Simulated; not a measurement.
BSi16H24: results and run times by method

BSi16H24 has 41 atoms, and is taken here with a charge of −1 and with spin multiplicity 3, which need not be its ground state. A run at the B3LYP-D4/def2-TZVP level (767 basis functions) finished in 23 s, on one NVIDIA H100 GPU and 2 threads of an AMD EPYC 7R13 (Zen 3), building on an earlier run. Every run below took under a minute.

Neighbour distances: Si–Si 2.35 to 2.39 Å, B–Si 2.00 to 2.06 Å, Si–H 1.51 Å. Single points, run with an electronic-structure code. Settings: def2-TZVP (767 functions); unrestricted; no search from other starts; density fitting. Hardware for each run: one NVIDIA H100 GPU and 2 threads of an AMD EPYC 7R13 (Zen 3).

Method    Energy (hartree)  Wall time  Notes
PBE-D4    −4669.11358       15 s       started from an earlier run
B3LYP-D4  −4671.88506       23 s       started from an earlier run
PBE0-D4   −4669.56788       38 s

No ratio to PBE-D4 is drawn for B3LYP-D4 or PBE0-D4, because of different settings or a start from an earlier run. The highest filled level lies above zero in at least one run, where the extra charge is then held only by the finite basis.

The B3LYP-D4 run was launched with:
    dft run in.yaml --threads 2 --pin off --events-out ev --progress --plain --max-ram 32768MiB --backend cuda --devices 0, --max-vram 18GiB

Times are wall-clock times, each measured once on a host shared with other jobs, which makes it rough. Other jobs may have used the GPU too. The times of the program are those of a development build of December 2026. The results hold for the settings shown, and need not be converged.
